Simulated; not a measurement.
# Sn23O48 at 2 levels of theory: results, times and hardware

The system is a supercell of composition Sn23O48 with a charge of −1 per cell. A run at the HSE06 level (71 atoms, 1×1×1 shifted k mesh) finished in 1.7 min, on one NVIDIA GB300 GPU and 8 threads of an Arm Neoverse V2. Every run below took under five minutes.

Cell: 71 atoms, edges of 9.538, 9.538 and 9.636 Å, angles of 90°, 12.35 Å³ per atom. Single point with forces, populations and analysis of states, computed with an electronic-structure code. Settings: plane waves to 420 eV with PAW; a 1×1×1 shifted k mesh; spin-polarised; symmetry off. HSE06 took 1.7 min on one NVIDIA GB300 GPU and 8 threads of an Arm Neoverse V2. Result: gap 0.71 eV, largest force 1.993 eV/Å, net moment 3.00 μB.

The forces show that the atoms are well away from equilibrium.

Starting cell: 71 atoms, edges of 9.538, 9.538 and 9.636 Å, angles of 90°, 12.35 Å³ per atom. Its atoms' positions may differ from those above. Relaxation of the atoms, computed with an electronic-structure code. Further output: populations. Settings: plane waves to 420 eV with PAW; a 1×1×1 shifted k mesh; spin-polarised; symmetry off. PBEsol took 14 s on one NVIDIA GB300 GPU and 8 threads of an Arm Neoverse V2. Result: gap 0.10 eV, net moment 3.00 μB.

The HSE06 run was launched with `dft run in.yaml --threads 8 --pin off --max-ram 118750MiB --runs-dir r --events-out ev --progress --plain --backend cuda --devices 0,`.

Each time is the wall time of a single run on a shared host, where other jobs can slow it. Other jobs may have used the GPU too. The times of the program are those of a development build of December 2026. With spin, its times can include a search for a lower state. Gaps lie between the cell's highest filled and lowest empty level on the k mesh. The results hold for the settings shown, and need not be converged.
